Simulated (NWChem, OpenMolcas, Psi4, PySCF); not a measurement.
# Timings for GaBH3OCl: PBE, CCSD(T) and more

GaBH3OCl (SMILES O[B](Cl)[GaH2]) has 7 atoms, and is taken here as neutral and with spin multiplicity 1. A run at the CCSD(T)/pcseg-1 level (88 basis functions) finished in PySCF, on 1 thread of an Intel Xeon at 2.7 GHz.

Neighbour distances include: Ga–B 2.09 Å, B–Cl 1.79 Å, B–O 1.34 Å, Ga–H 1.57 Å. Single points, run with Psi4 1.11. Settings: 6-31G* (84 functions).

| Method | Energy (hartree) | Correlation energy (hartree) | HOMO–LUMO gap (eV) | Dipole (D) | Wall time | Hardware | Notes |
| --- | --- | --- | --- | --- | --- | --- | --- |
| PBE | −2486.08427 | – | 3.92 | 1.73 | 17 s | 1 thread, Intel Xeon 6975P-C (Granite Rapids) | also forces |
| r²SCAN | −2486.58978 | – | 4.45 | 1.65 | 33 s | 1 thread, Intel Xeon 6975P-C (Granite Rapids) | also forces |
| HF | −2483.80087 | – | 11.44 | 1.43 | 4.8 s | 1 thread, AMD EPYC 7R43 (Zen 3) |  |
| B3LYP | −2486.75856 | – | 5.42 | 1.65 | 26 s | 1 thread, Intel Xeon Platinum 8259CL (Cascade Lake) | also forces |
| PBE0 | −2486.17047 | – | 5.91 | 1.61 | 11 s | 1 thread, Intel Xeon 6975P-C (Granite Rapids) |  |
| ωB97M-V | −2486.52973 | – | 9.66 | 1.62 | 2.3 min | 1 thread, AMD EPYC 7R43 (Zen 3) |  |
| B2PLYP | −2486.07577 | – | – | – | 13 s | 1 thread, AMD EPYC 7R43 (Zen 3) | 16 frozen orbitals; density fitting for correlation |
| MP2 | −2484.41765 | −0.61679 | – | – | 9.3 s | 1 thread, AMD EPYC 7R43 (Zen 3) | 16 frozen orbitals |
| MP3 | −2484.41541 | −0.61454 | – | – | 9.3 s | 1 thread, AMD EPYC 7R43 (Zen 3) | 16 frozen orbitals |
| CCSD | −2484.43427 | −0.63341 | – | – | 35 s | 1 thread, AMD EPYC 7R43 (Zen 3) | 16 frozen orbitals |
| CCSD(T) | −2484.45005 | −0.64918 | – | – | 26 s | 1 thread, Intel Xeon Platinum 8488C (Sapphire Rapids) | 16 frozen orbitals |

With matching settings and hardware, MP3 took about as long as MP2, and CCSD about 3.8 times as long. No ratio to MP2 is drawn for CCSD(T), since the runs differ in hardware. MP2 gives 95 % of the correlation energy of CCSD(T).

The geometry is the same as above. Single points, run with OpenMolcas 26.06. Settings: 6-31G* (84 functions). Each run used 1 thread of an Arm Neoverse V2.

| Method | Energy (hartree) | Correlation energy (hartree) | HOMO–LUMO gap (eV) | Dipole (D) | Notes |
| --- | --- | --- | --- | --- | --- |
| PBE | −2486.08427 | – | 3.92 | 1.73 | also forces |
| r²SCAN | −2486.58992 | – | 4.45 | 1.65 | also forces |
| HF | −2483.80087 | – | 11.44 | 1.43 | also forces |
| PBE0 | −2486.17047 | – | 5.91 | 1.61 | also forces |
| B2PLYP | −2486.07500 | – | – | – | 16 frozen orbitals |
| MP2 | −2484.41765 | −0.61679 | – | – | 16 frozen orbitals |
| CCSD(T) | −2484.45005 | −0.64918 | – | – | 16 frozen orbitals |

MP2 gives 95 % of the correlation energy of CCSD(T).

The geometry is the same as above. Single points, computed with NWChem 7.3.0. Settings: 6-31G* (84 functions). Each one ran with 1 thread of an Intel Xeon 6975P-C (Granite Rapids).

| Method | Energy (hartree) | Correlation energy (hartree) | HOMO–LUMO gap (eV) | Dipole (D) | Notes |
| --- | --- | --- | --- | --- | --- |
| PBE | −2486.08427 | – | – | – | also forces |
| HF | −2483.80087 | – | – | – | also forces |
| PBE0 | −2486.17047 | – | 5.91 | 1.61 | also forces |
| MP2 | −2484.41765 | −0.61679 | – | – | 16 frozen orbitals; also forces |
| CCSD(T) | −2484.45005 | −0.64918 | – | – | 16 frozen orbitals |

MP2 gives 95 % of the correlation energy of CCSD(T).

The geometry is the same as above. Single points, run with PySCF 2.14.0. Hardware for each run: 1 thread of an Intel Xeon at 2.7 GHz.

| Method | Basis | Energy (hartree) | Correlation energy (hartree) | HOMO–LUMO gap (eV) | Dipole (D) | Notes |
| --- | --- | --- | --- | --- | --- | --- |
| PBE | def2-SVPD (132 functions) | −2485.94378 | – | 3.94 | 1.41 | also forces |
| HF | def2-SVP (93 functions) | −2483.64379 | – | 11.54 | 1.54 | also forces |
| PBE0 | def2-SVP (93 functions) | −2486.01205 | – | 5.88 | 1.70 | also forces |
| MP2 | def2-SVP (93 functions) | −2484.25803 | −0.61424 | – | – | 16 frozen orbitals; also forces |
| CCSD(T) | pcseg-1 (88 functions) | −2484.31608 | −0.52181 | – | – | 16 frozen orbitals |

The CCSD(T)/pcseg-1 run was launched with `OMP_NUM_THREADS=1 python job.py`.

Times are wall-clock times, each measured once on a host shared with other jobs, which makes it rough. The results hold for the settings shown, and need not be converged.
